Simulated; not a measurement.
# How long does r²SCAN take for C4H8K?

C4H8K has 13 atoms, and is taken here with a charge of +1 and with spin multiplicity 1. A run at the r²SCAN-D4/def2-SVP level (120 basis functions) needed 3.0 s, on 2 threads of an Arm Neoverse V1. Every run below took under ten seconds.

Neighbour distances: K–C 2.94 to 3.09 Å, C–C 1.33 to 1.53 Å, C–H 1.08 to 1.10 Å. Single points, computed with an electronic-structure code. Hardware for each run: 2 threads of an Arm Neoverse V1.
- r²SCAN-D4 (def2-SVP, 120 functions; no search from other starts): 3.0 s; energy −756.65271 hartree
- HF (STO-3G, 41 functions): 0.22 s; energy −747.27688 hartree

No ratio is drawn from the two times, since the runs differ in settings.

The r²SCAN-D4/def2-SVP run was launched with `dft run input.yaml --threads 2 --pin off --max-ram 4350MiB --events-out events.jsonl --progress --plain --runs-dir runs`.

Times are wall-clock times, each measured once on a shared host, where other jobs can slow it. The program was a development build of December 2026, and later builds may differ in speed. Unless noted, its times include a search for a lower state from other starts. Results belong to these settings; their convergence is not shown here.
